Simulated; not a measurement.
C5H12OSi at 3 levels of theory: results, times and hardware

C5H12OSi (SMILES CC1CCC[SiH2]O1) has 19 atoms, and is taken here as neutral and with spin multiplicity 1. A run at the CCSD(T)/def2-SVP level (162 basis functions) finished in 54 s, on 4 threads of an Arm Neoverse V1.

Neighbour distances include: Si–O 1.68 Å, Si–C 1.89 Å, C–O 1.43 Å, C–C 1.52 to 1.55 Å. Single points, run with an electronic-structure code. Each one ran with 4 threads of an Arm Neoverse V1.

Method   Basis                       Energy (hartree)  Correlation energy (hartree)  Wall time  Notes
MP2      def2-TZVPP (396 functions)  −561.50882        −1.22077                      13 s       11 frozen orbitals
CCSD(T)  def2-SVP (162 functions)    −560.98085        −1.10281                      54 s       11 frozen orbitals

No ratio is drawn from the two times, since the runs differ in settings.

Another geometry was used too. Neighbour distances include: Si–O 1.62 Å, Si–C 1.90 Å, C–O 1.41 Å, C–C 1.53 Å. Single point, computed with an electronic-structure code. Settings: def2-SVP (162 functions); no search from other starts. r²SCAN-D4 took 2.3 s on 4 threads of an Arm Neoverse V1. Result: energy −562.03145 hartree.

The CCSD(T)/def2-SVP run was launched with:
    dft run input.yaml --threads 4 --pin off --max-ram 7830MiB --events-out events.jsonl --progress --plain --runs-dir runs

Times are wall-clock times, each measured once on a host shared with other jobs, which makes it rough. The times of the program are those of a development build of December 2026. Unless noted, its times include a search for a lower state from other starts. Results belong to these settings; their convergence is not shown here.
